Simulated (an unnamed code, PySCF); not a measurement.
# Timings for C7H12: r²SCAN and more

C7H12 (SMILES CC1CC2(CC2)C1) has 19 atoms, and is taken here as neutral and with spin multiplicity 1.

Neighbour distances: C–C 1.49 to 1.54 Å, C–H 1.08 to 1.09 Å. Single points, computed with the unnamed code. Each one ran with 4 threads of an Arm Neoverse V1.

| Method | Basis | Energy (hartree) | Wall time | Notes |
| --- | --- | --- | --- | --- |
| r²SCAN-D4 | def2-SVP (158 functions) | −273.54242 | 2.4 s | no search from other starts |
| HF | STO-3G (47 functions) | −268.80157 | 0.22 s |  |

No cost ratio is given, since the runs differ in settings.

Neighbour distances: C–C 1.49 to 1.54 Å, C–H 1.08 to 1.09 Å. TDDFT calculation with polarisability and fields on a grid, run with PySCF 2.14.0 (with in-house routines). Settings: def2-SVPD (236 functions); density fitting; PBE0 (6 singlets and 2 triplets). Result: lowest singlet excitation 7.38 eV, HOMO–LUMO gap 8.44 eV.

The r²SCAN-D4/def2-SVP run was launched with `dft run input.yaml --threads 4 --pin off --max-ram 8700MiB --events-out events.jsonl --progress --plain --runs-dir runs`.

Each time is the wall time of a single run on a host shared with other jobs, which makes it rough. The unnamed code was a development build of December 2026, and later builds may differ in speed. Unless noted, its times include a search for a lower state from other starts. Results belong to these settings; their convergence is not shown here.
